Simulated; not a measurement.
# The cost of calculations on CH3AlClGe

CH3AlClGe has 7 atoms, and is taken here with a charge of +1 and with spin multiplicity 1. A run at the CCSD(T)/def2-SVP level (97 basis functions) finished in 9.3 s, on 1 thread of an Intel Xeon Platinum 8259CL (Cascade Lake). Every run below took under a minute.

Neighbour distances: Ge–Cl 2.46 Å, Ge–C 1.96 Å, Al–Cl 2.44 Å, C–H 1.10 Å. Single points, computed with an electronic-structure code. Hardware for each run: 1 thread of an Intel Xeon Platinum 8259CL (Cascade Lake).

| Method | Basis | Energy (hartree) | Correlation energy (hartree) | HOMO–LUMO gap (eV) | Wall time | Notes |
| --- | --- | --- | --- | --- | --- | --- |
| PBE0 | def2-TZVPD (207 functions) | −2818.78411 | – | 4.44 | 16 s | also forces |
| MP2 | def2-TZVPP (205 functions) | −2816.87766 | −0.63029 | – | 14 s | 20 frozen orbitals |
| CCSD(T) | def2-SVP (97 functions) | −2816.27077 | −0.57116 | – | 9.3 s | 20 frozen orbitals |

No ratio to PBE0/def2-TZVPD is drawn for MP2/def2-TZVPP or CCSD(T)/def2-SVP, since the runs differ in settings.

Another geometry was used too. Neighbour distances: Ge–Cl 2.42 Å, Ge–C 2.00 Å, Al–Cl 2.08 Å, C–H 1.09 Å. Single point, computed with an electronic-structure code. Settings: def2-SVP (97 functions); no search from other starts. r²SCAN-D4 took 3.0 s on 1 thread of an Intel Xeon Platinum 8259CL (Cascade Lake). Result: energy −2818.70343 hartree, HOMO–LUMO gap 2.21 eV.

The CCSD(T)/def2-SVP run was launched with `dft run input.yaml --threads 1 --pin off --max-ram 2610MiB --events-out events.jsonl --progress --plain --runs-dir runs`.

Times are wall-clock times, each measured once on a host shared with other jobs, which makes it rough. The times of the program are those of a development build of December 2026. Unless noted, its times include a search for a lower state from other starts. Results belong to these settings; their convergence is not shown here.
